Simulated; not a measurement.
# C7H9ClO2Zr: results and run times by method

C7H9ClO2Zr (SMILES C[O][Zr]([OH])([Cl])[c]1ccccc1) has 20 atoms, and is taken here as neutral and with spin multiplicity 1. A run at the CCSD(T)/def2-TZVPP level (503 basis functions) took 84 s, on one NVIDIA H100 GPU and 4 threads of an AMD EPYC 7R13 (Zen 3).

Neighbour distances include: Zr–Cl 2.38 Å, Zr–O 1.90 to 1.91 Å, Zr–C 2.21 Å, C–O 1.39 Å. Single points, run with an electronic-structure code. Settings: core potential. Each run used one NVIDIA H100 GPU and 4 threads of an AMD EPYC 7R13 (Zen 3).

| Method | Basis | Energy (hartree) | Correlation energy (hartree) | HOMO–LUMO gap (eV) | Dipole (D) | Wall time | Notes |
| --- | --- | --- | --- | --- | --- | --- | --- |
| LDA | def2-TZVPP (503 functions) | −925.07993 | – | 3.85 | – | 3.5 s |  |
| revPBE-D4 | def2-TZVPP (503 functions) | −930.14821 | – | 4.00 | – | 4.3 s |  |
| B97M-V | def2-TZVPP (503 functions) | −930.12667 | – | 4.41 | – | 6.0 s |  |
| r²SCAN-D4 | def2-TZVPP (503 functions) | −930.03010 | – | 4.37 | 3.42 | 5.5 s | also forces |
| HSE06-D4 | def2-TZVPP (503 functions) | −929.59088 | – | 5.10 | – | 4.7 s |  |
| PBE0-D4 | def2-TZVPP (503 functions) | −929.62305 | – | 5.86 | – | 3.6 s |  |
| r²SCAN0-D4 | def2-TZVPP (503 functions) | −929.93231 | – | 6.07 | – | 4.8 s |  |
| B2PLYP | def2-TZVPP (503 functions) | −929.71126 | – | – | – | 7.5 s | 14 frozen orbitals |
| MP2 | def2-QZVPP (934 functions) | −928.82073 | −2.31200 | – | – | 11 s | 14 frozen orbitals |
| RPA@PBE | def2-TZVPP (503 functions) | −929.67324 | −3.33010 | – | – | 14 s | 14 frozen orbitals |
| CCSD(T) | def2-TZVPP (503 functions) | −928.75059 | −2.27701 | – | – | 84 s | 14 frozen orbitals |

No ratio to LDA/def2-TZVPP is drawn for the higher levels, because of different settings or a GPU on a shared host.

The CCSD(T)/def2-TZVPP run was launched with `dft run in.yaml --threads 4 --pin off --events-out ev --progress --plain --max-ram 66560MiB --backend cuda --devices 0, --max-vram 37GiB`.

Times are wall-clock times, each measured once on a host shared with other jobs, which makes it rough. Other jobs may have used the GPU too. The times of the program are those of a development build of December 2026. Unless noted, its times include a search for a lower state from other starts. The results hold for the settings shown, and need not be converged.
